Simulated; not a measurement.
# Ga15N15O at 3 levels of theory: results, times and hardware

The system is a supercell of composition Ga15N15O with a charge of −2 per cell. A run at the HSE06 level (31 atoms, 1×1×1 shifted k mesh) took 12 s, on one NVIDIA H100 GPU and 2 threads of an AMD EPYC 7R13 (Zen 3), building on an earlier run. Every run below took under a minute.

Cell: 31 atoms, edges of 6.437, 6.437 and 10.487 Å, angles of 90°, 90° and 120°, 12.14 Å³ per atom. Single points with forces, run with an electronic-structure code. Settings: a 1×1×1 shifted k mesh; no spin polarisation. Each run used one NVIDIA H100 GPU and 2 threads of an AMD EPYC 7R13 (Zen 3).
- PBE (plane waves to 550 eV with PAW (an earlier set)): 1.9 s; gap 2.88 eV, largest force 0.011 eV/Å
- r²SCAN (plane waves to 500 eV with PAW (an earlier set)): 2.8 s; gap 3.33 eV, largest force 0.338 eV/Å
- HSE06 (plane waves to 420 eV with PAW (an earlier set); started from an earlier run; also populations and analysis of states): 12 s; gap 4.37 eV, largest force 0.400 eV/Å

No ratio to PBE is drawn for r²SCAN or HSE06, since the runs differ in settings. At one k point in this cell, the results of HSE06 may be off.

Each time is the wall time of a single run on a shared host, where other jobs can slow it. Other jobs may have used the GPU too. The times of the program are those of a development build of December 2026. Gaps lie between the cell's highest filled and lowest empty level on the k mesh. The 1×1×1 mesh is coarse, and a denser one would cost more. Results belong to these settings; their convergence is not shown here.
